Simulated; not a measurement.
# How long does r²SCAN take for GaBSnNH3?

GaBSnNH3 has 7 atoms, and is taken here as neutral and with spin multiplicity 1. A run at the r²SCAN-D4/def2-SVP level (101 basis functions) took 1.6 s, on 1 thread of an Intel Xeon 6975P-C (Granite Rapids).

Neighbour distances include: Sn–N 2.00 Å, Ga–N 2.03 Å, B–N 1.41 Å, Sn–H 1.91 Å. Single points, computed with an electronic-structure code. Each run used 1 thread of an Intel Xeon 6975P-C (Granite Rapids).

| Method | Basis | Energy (hartree) | HOMO–LUMO gap (eV) | Wall time | Notes |
| --- | --- | --- | --- | --- | --- |
| r²SCAN-D4 | def2-SVP (101 functions) | −2220.29001 | 3.10 | 1.6 s | no search from other starts; core potential |
| HF | STO-3G (58 functions) | −7943.98710 | – | 3.6 s |  |

No ratio is drawn from the two times, since the runs differ in settings.

The r²SCAN-D4/def2-SVP run was launched with `dft run input.yaml --threads 1 --pin off --max-ram 2610MiB --events-out events.jsonl --progress --plain --runs-dir runs`.

Times are wall-clock times, each measured once on a shared host, where other jobs can slow it. The program was a development build of December 2026, and later builds may differ in speed. Unless noted, its times include a search for a lower state from other starts. The results hold for the settings shown, and need not be converged.
